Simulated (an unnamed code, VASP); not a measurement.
Timings for WGa: PBE and PBE0

The system is a crystal of composition WGa. A run at the PBE0 level (2 atoms, 6×6×4 k mesh) needed 44 min in VASP, with 1 MPI rank on an Intel Xeon.

Cell: 2 atoms, space group Cmmm, edges of 2.997, 2.997 and 3.649 Å, angles of 90°, 90° and 133.9°, 11.82 Å³ per atom. Single point with forces and stress, computed with VASP 6.6.1. Settings: plane waves to 400 eV with PAW (Ga_d, W_sv); a 6×6×4 k mesh; no spin polarisation. PBE0 took 44 min with 1 MPI rank on an Intel Xeon. Result: no gap, pressure 259.3 GPa.

The time of PBE0 includes a first step with PBE, which took 7.0 s.

The cell is the same as above. Single point with forces and stress, run with the unnamed code. Settings: all-electron LAPW; a 12×12×7 k mesh; no spin polarisation; PBE. Result: no gap, pressure 257.2 GPa.

Each step of the PBE0 run was launched with:
    mpirun -np 1 vasp_std > vasp.out

Times are wall-clock times, each measured once on a shared host, where other jobs can slow it. The unnamed code was a development build of December 2026. The 6×6×4 mesh is coarse, and a denser one would cost more. Results belong to these settings; their convergence is not shown here.
